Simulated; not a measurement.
# WGe at 12 levels of theory: results, times and hardware

WGe has 2 atoms, and is taken here as neutral and with spin multiplicity 3, which need not be its ground state. A run at the CCSD(T)/def2-QZVPP level (170 basis functions) needed 38 s, on one NVIDIA H100 GPU and 2 threads of an AMD EPYC 7R13 (Zen 3). Every run below took under five minutes.

Neighbour distances: W–Ge 2.25 Å. Single points, computed with an electronic-structure code. Settings: core potential.

| Method | Basis | Energy (hartree) | Correlation energy (hartree) | Wall time | Hardware | Notes |
| --- | --- | --- | --- | --- | --- | --- |
| BLYP | def2-SVP (64 functions) | −2143.72987 | – | 33 s | 1 thread, Arm Neoverse V2 | unrestricted |
| PBE | def2-SVP (64 functions) | −2143.39929 | – | 37 s | 1 thread, Arm Neoverse V2 | unrestricted |
| r²SCAN | def2-SVP (64 functions) | −2143.69706 | – | 1.9 min | 1 thread, Arm Neoverse V2 | unrestricted |
| HF | def2-SVP (64 functions) | −2141.38960 | – | 10 s | 1 thread, Arm Neoverse V2 | unrestricted |
| B3LYP | def2-SVP (64 functions) | −2143.73773 | – | 7.0 s | 1 thread, Arm Neoverse V2 | unrestricted |
| HSE06 | def2-SVP (64 functions) | −2143.39198 | – | 23 s | 1 thread, Arm Neoverse V2 | unrestricted |
| PBE0 | def2-SVP (64 functions) | −2143.39076 | – | 15 s | 1 thread, Arm Neoverse V2 | unrestricted |
| B2PLYP | def2-SVP (64 functions) | −2143.04053 | – | 76 s | 1 thread, Arm Neoverse V2 | 18 frozen orbitals; unrestricted |
| RPA@PBE | def2-SVP (64 functions) | −2141.67680 | −0.37685 | 36 s | 1 thread, Arm Neoverse V2 | 18 frozen orbitals; unrestricted |
| CCSD(T) | def2-SVP (64 functions) | −2141.58507 | −0.26732 | 47 s | 1 thread, Arm Neoverse V2 | 18 frozen orbitals; restricted open-shell |
| CCSD(T) | def2-QZVPP (170 functions) | −2141.96247 | −0.32688 | 38 s | 1 × NVIDIA H100 + 2 threads, AMD EPYC 7R13 (Zen 3) | 18 frozen orbitals; restricted open-shell |
| CCSDT(Q) | def2-SVP (64 functions) | −2141.58929 | −0.27154 | 2.1 min | 1 thread, Arm Neoverse V2 | 18 frozen orbitals; restricted open-shell |

No ratio to PBE/def2-SVP is drawn for the higher levels, because of different hardware or settings or searches for a lower state. ⟨S²⟩ of the unrestricted determinant reaches 4.47, against 2.00 for a pure spin state. CCSDT(Q)/def2-SVP lies 4.22 millihartree below CCSD(T)/def2-SVP. The T1 diagnostic reaches 0.055, so coupled cluster is less dependable here than usual.

Another geometry was used too. Neighbour distances: W–Ge 2.41 Å. Single points, computed with an electronic-structure code. Settings: unrestricted; core potential.

| Method | Basis | Energy (hartree) | Correlation energy (hartree) | Wall time | Hardware | Notes |
| --- | --- | --- | --- | --- | --- | --- |
| PBE | def2-SVP (64 functions) | −2143.40039 | – | 49 s | 1 thread, Intel Xeon Platinum 8259CL (Cascade Lake) |  |
| MP2 | def2-SVP (64 functions) | −2141.53525 | −0.12493 | 33 s | 1 thread, Intel Xeon Platinum 8259CL (Cascade Lake) | 18 frozen orbitals |
| RPA@PBE | def2-TZVPP (104 functions) | −2142.02623 | −0.45314 | 47 s | 1 × NVIDIA H100 + 2 threads, AMD EPYC 7R13 (Zen 3) | 18 frozen orbitals |

No ratio to PBE/def2-SVP is drawn for MP2/def2-SVP or RPA@PBE/def2-TZVPP, because of different hardware or settings or searches for a lower state. ⟨S²⟩ of the unrestricted determinant reaches 4.60, against 2.00 for a pure spin state.

The CCSD(T)/def2-QZVPP run was launched with `dft run in.yaml --threads 2 --pin off --events-out ev --progress --plain --max-ram 24576MiB --backend cuda --devices 0, --max-vram 18GiB`.

Each time is the wall time of a single run on a shared host, where other jobs can slow it. Other jobs may have used the GPU too. The times of the program are those of a development build of December 2026. Unless noted, its times include a search for a lower state from other starts. The results hold for the settings shown, and need not be converged.
